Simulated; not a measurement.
LuF3 at 3 levels of theory: results, times and hardware

The system is a crystal of composition LuF3. A run at the HSE06 level (4 atoms, 4×4×4 k mesh) finished in 24 s, on 2 threads of an Arm Neoverse V2.

Cell: 4 atoms, space group Pm-3m, edges of 4.307 Å, angles of 90°, 19.98 Å³ per atom. Single points with forces and stress, computed with an electronic-structure code. Settings: no spin polarisation. Hardware for each run: 2 threads of an Arm Neoverse V2.

Method  Basis        k mesh  Gap (eV)  Pressure (GPa)  Wall time  Notes
PBE     PAW, 420 eV  8×8×8   6.31      0.0             2.4 s
r²SCAN  PAW, 500 eV  8×8×8   6.78      −2.4            7.1 s      also populations and fields on a grid
HSE06   PAW, 420 eV  4×4×4   9.00      −1.3            24 s       also populations and fields on a grid

No ratio to PBE is drawn for r²SCAN or HSE06, since the runs differ in settings.

The HSE06 run was launched with:
    dft run input.yaml --threads 2 --pin off --max-ram 2662MiB --backend cpu --events-out ev --progress --plain --runs-dir out

Times are wall-clock times, each measured once on a host shared with other jobs, which makes it rough. The program was a development build of December 2026, and later builds may differ in speed. Gaps are read on the k mesh, which can miss the band edges. The results hold for the settings shown, and need not be converged.
